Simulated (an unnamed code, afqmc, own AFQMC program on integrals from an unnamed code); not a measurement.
# How long does CCSD(T) take for GeSiH?

GeSiH has 3 atoms, and is taken here as neutral and with spin multiplicity 2. A run at the CCSD(T)/def2-QZVPP level (189 basis functions) finished in 20 s in the unnamed code, on one NVIDIA H100 GPU and 1 thread of an AMD EPYC 7R13 (Zen 3).

Neighbour distances: Ge–Si 2.19 Å, Si–H 1.50 Å. The geometry need not be a minimum. Single points, computed with the unnamed code.

| Method | Basis | Energy (hartree) | Correlation energy (hartree) | Wall time | Hardware | Notes |
| --- | --- | --- | --- | --- | --- | --- |
| BLYP | cc-pVDZ (50 functions) | −2367.03551 | – | 2.1 s | 1 thread, AMD EPYC 7R13 (Zen 3) | unrestricted |
| PBE | cc-pVDZ (50 functions) | −2366.51188 | – | 2.1 s | 1 thread, AMD EPYC 7R13 (Zen 3) | unrestricted |
| r²SCAN | cc-pVDZ (50 functions) | −2366.93041 | – | 6.0 s | 1 thread, AMD EPYC 7R13 (Zen 3) | unrestricted |
| HF | cc-pVDZ (50 functions) | −2364.76021 | – | 2.7 s | 1 thread, AMD EPYC 7R13 (Zen 3) | unrestricted |
| B3LYP | cc-pVDZ (50 functions) | −2367.03697 | – | 3.5 s | 1 thread, AMD EPYC 7R13 (Zen 3) | unrestricted |
| PBE0 | cc-pVDZ (50 functions) | −2366.58517 | – | 4.2 s | 1 thread, AMD EPYC 7R13 (Zen 3) | unrestricted |
| ωB97M-V | cc-pVDZ (50 functions) | −2366.82871 | – | 10 s | 1 thread, AMD EPYC 7R13 (Zen 3) | unrestricted |
| B2PLYP | cc-pVDZ (50 functions) | −2366.42564 | – | 3.0 s | 1 thread, AMD EPYC 7R13 (Zen 3) | 19 frozen orbitals; unrestricted |
| RPA@PBE | cc-pVDZ (50 functions) | −2365.03240 | −0.30590 | 2.4 s | 1 thread, AMD EPYC 7R13 (Zen 3) | 19 frozen orbitals; unrestricted |
| MRCISD+Q(3,3) | cc-pVDZ (50 functions) | −2364.94969 | – | 4.1 s | 1 thread, AMD EPYC 7R13 (Zen 3) | frozen core; restricted open-shell |
| CCSD(T) | cc-pVDZ (50 functions) | −2364.94916 | −0.19396 | 14 s | 1 thread, AMD EPYC 7R13 (Zen 3) | 19 frozen orbitals; unrestricted |
| CCSD(T) | def2-QZVPP (189 functions) | −2365.08259 | −0.24007 | 20 s | 1 × NVIDIA H100 + 1 thread, AMD EPYC 7R13 (Zen 3) | 19 frozen orbitals; unrestricted |
| CCSDT(Q) | cc-pVDZ (50 functions) | −2364.95243 | −0.19723 | 23 s | 1 thread, AMD EPYC 7R13 (Zen 3) | 19 frozen orbitals; unrestricted |
| CCSDTQ | cc-pVDZ (50 functions) | −2364.95238 | −0.19718 | 33 s | 1 × NVIDIA H100 + 2 threads, AMD EPYC 7R13 (Zen 3) | 19 frozen orbitals; unrestricted |

No ratio to PBE/cc-pVDZ is drawn for the higher levels, because of different hardware or settings or searches for a lower state. Some correlated runs don't start from the lowest Hartree–Fock determinant. ⟨S²⟩ of the unrestricted determinant reaches 1.25, against 0.75 for a pure spin state. CCSDTQ/cc-pVDZ lies 3.22 millihartree below CCSD(T)/cc-pVDZ. The T1 diagnostic reaches 0.092, so coupled cluster is less dependable here than usual.

The geometry is the same as above. Single point, run with afqmc (an in-house AFQMC program). Settings: cc-pVDZ (50 functions); unrestricted; 9 correlated electrons; integrals made beforehand. AFQMC/HF (phaseless, with the HF trial state; statistical error 1.81 millihartree) result: energy −2364.94701 hartree.

The CCSD(T)/def2-QZVPP run was launched with `dft run in.yaml --threads 1 --pin off --events-out ev --progress --plain --max-ram 24576MiB --backend cuda --devices 0, --max-vram 18GiB`.

Times are wall-clock times, each measured once on a shared host, where other jobs can slow it. Other jobs may have used the GPU too. The unnamed code was a development build of December 2026, and later builds may differ in speed. Unless noted, its times include a search for a lower state from other starts. The results hold for the settings shown, and need not be converged.
